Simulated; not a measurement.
# The cost of calculations on TiI2F2

TiI2F2 has 5 atoms, and is taken here as neutral and with spin multiplicity 3, which need not be its ground state. A run at the CCSD(T)/def2-SVP level (111 basis functions) finished in 68 s, on 2 threads of an Arm Neoverse V1.

Neighbour distances: I–I 3.25 Å, Ti–I 2.75 Å, Ti–F 1.75 Å. Single points, run with an electronic-structure code. Settings: unrestricted; core potential. Each one ran with 2 threads of an Arm Neoverse V1.
- MP2 (def2-TZVPP, 226 functions; 15 frozen orbitals): 95 s; energy −1642.79806 hartree, correlation energy −1.84848 hartree
- CCSD(T) (def2-SVP, 111 functions; 15 frozen orbitals): 68 s; energy −1641.45486 hartree, correlation energy −0.89816 hartree

No ratio is drawn from the two times, since the runs differ in settings.

Another geometry was used too. Neighbour distances: I–I 3.37 Å, Ti–I 2.74 to 2.75 Å, Ti–F 1.70 to 1.71 Å. Single point, computed with an electronic-structure code. Settings: def2-SVP (111 functions); unrestricted; no search from other starts; core potential. r²SCAN-D4 took 7.5 s on 2 threads of an Arm Neoverse V1. Result: energy −1644.62520 hartree.

The CCSD(T)/def2-SVP run was launched with `dft run input.yaml --threads 2 --pin off --max-ram 5220MiB --events-out events.jsonl --progress --plain --runs-dir runs`.

Each time is the wall time of a single run on a shared host, where other jobs can slow it. The program was a development build of December 2026, and later builds may differ in speed. Unless noted, its times include a search for a lower state from other starts. Results belong to these settings; their convergence is not shown here.
